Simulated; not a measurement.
# Timings for B2SiHF: HF and r²SCAN

B2SiHF (SMILES F[B+][B+][SiH-2]) has 5 atoms, and is taken here as neutral and with spin multiplicity 1. A run at the r²SCAN-D4/def2-SVP level (65 basis functions) took 0.95 s, on 2 threads of an Arm Neoverse V1.

Neighbour distances: B–Si 1.78 Å, B–F 1.32 Å, B–B 1.46 Å, Si–H 1.47 Å. Single points, computed with an electronic-structure code. Each run used 2 threads of an Arm Neoverse V1.

| Method | Basis | Energy (hartree) | Wall time | Notes |
| --- | --- | --- | --- | --- |
| r²SCAN-D4 | def2-SVP (65 functions) | −439.21641 | 0.95 s | no search from other starts |
| HF | STO-3G (25 functions) | −432.73934 | 0.10 s |  |

No cost ratio is given, since the runs differ in settings.

The r²SCAN-D4/def2-SVP run was launched with `dft run input.yaml --threads 2 --pin off --max-ram 4350MiB --events-out events.jsonl --progress --plain --runs-dir runs`.

Each time is the wall time of a single run on a shared host, where other jobs can slow it. The times of the program are those of a development build of December 2026. Unless noted, its times include a search for a lower state from other starts. Results belong to these settings; their convergence is not shown here.
